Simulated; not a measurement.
Si2O2: results and run times by method

Si2O2 has 4 atoms, and is taken here with a charge of +1 and with spin multiplicity 4, which need not be its ground state. A run at the CCSD(T)/def2-TZVPP level (146 basis functions) took 29 s, on 4 threads of an Arm Neoverse V1, building on an earlier run. Every run below took under a minute.

Neighbour distances: Si–Si 2.35 Å, Si–O 1.67 Å. Single points, computed with an electronic-structure code. Settings: unrestricted; no search from other starts. Hardware for each run: 4 threads of an Arm Neoverse V1.

Method     Basis                       Energy (hartree)  Correlation energy (hartree)  Wall time  Notes
BLYP-D4    def2-TZVP (136 functions)   −729.15741        –                             1.4 s      started from an earlier run
PBE-D4     def2-TZVP (136 functions)   −728.71802        –                             1.2 s      started from an earlier run
r²SCAN-D4  def2-TZVP (136 functions)   −729.04551        –                             2.8 s      started from an earlier run
HF         6-31G (44 functions)        −727.03932        –                             0.25 s
B3LYP-D4   def2-TZVP (136 functions)   −729.18772        –                             1.6 s      started from an earlier run
PBE0-D4    def2-TZVP (136 functions)   −728.75603        –                             1.6 s      started from an earlier run
ωB97M-V    def2-TZVP (136 functions)   −729.07569        –                             4.9 s      started from an earlier run
B2PLYP     def2-TZVP (136 functions)   −728.82310        –                             2.4 s      12 frozen orbitals; started from an earlier run
MP2        def2-TZVP (136 functions)   −727.96153        −0.59449                      1.4 s      12 frozen orbitals; started from an earlier run
RPA@PBE    def2-TZVP (136 functions)   −728.26243        −0.95520                      2.1 s      12 frozen orbitals; started from an earlier run
CCSD(T)    def2-TZVPP (146 functions)  −728.00116        −0.63373                      29 s       12 frozen orbitals; started from an earlier run

No ratio to PBE-D4/def2-TZVP is drawn for the higher levels, because of different settings or a start from an earlier run. The T1 diagnostic reaches 0.060, so coupled cluster is less dependable here than usual.

The CCSD(T)/def2-TZVPP run was launched with:
    dft run in.yaml --threads 4 --pin off --events-out ev --progress --plain --max-ram 3916MiB

Times are wall-clock times, each measured once on a shared host, where other jobs can slow it. The program was a development build of December 2026, and later builds may differ in speed. The results hold for the settings shown, and need not be converged.
